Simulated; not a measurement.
# C3H4ClNOSi: results and run times by method

C3H4ClNOSi (SMILES [SiH3]c1ocnc1Cl) has 11 atoms, and is taken here as neutral and with spin multiplicity 1. A run at the CCSD(T)/def2-SVP level (126 basis functions) took 29 s, on 2 threads of an Arm Neoverse V2.

Neighbour distances include: C–Cl 1.72 Å, Si–C 1.87 Å, C–O 1.35 to 1.38 Å, C–N 1.30 to 1.37 Å. Single points, computed with an electronic-structure code. Hardware for each run: 2 threads of an Arm Neoverse V2.

| Method | Basis | Energy (hartree) | Correlation energy (hartree) | Wall time | Notes |
| --- | --- | --- | --- | --- | --- |
| MP2 | def2-TZVPP (295 functions) | −994.96850 | −1.20737 | 16 s | 15 frozen orbitals |
| CCSD(T) | def2-SVP (126 functions) | −994.25916 | −1.04359 | 29 s | 15 frozen orbitals |

No ratio is drawn from the two times, since the runs differ in settings.

Another geometry was used too. Neighbour distances include: C–Cl 1.69 Å, Si–C 1.88 Å, C–O 1.33 to 1.36 Å, C–N 1.29 to 1.36 Å. Single point, run with an electronic-structure code. Settings: def2-SVP (126 functions); no search from other starts. r²SCAN-D4 took 3.3 s on 2 threads of an Arm Neoverse V2. Result: energy −995.76032 hartree, HOMO–LUMO gap 4.80 eV.

The CCSD(T)/def2-SVP run was launched with `dft run input.yaml --threads 2 --pin off --max-ram 5220MiB --events-out events.jsonl --progress --plain --runs-dir runs`.

Each time is the wall time of a single run on a host shared with other jobs, which makes it rough. The program was a development build of December 2026, and later builds may differ in speed. Unless noted, its times include a search for a lower state from other starts. The results hold for the settings shown, and need not be converged.
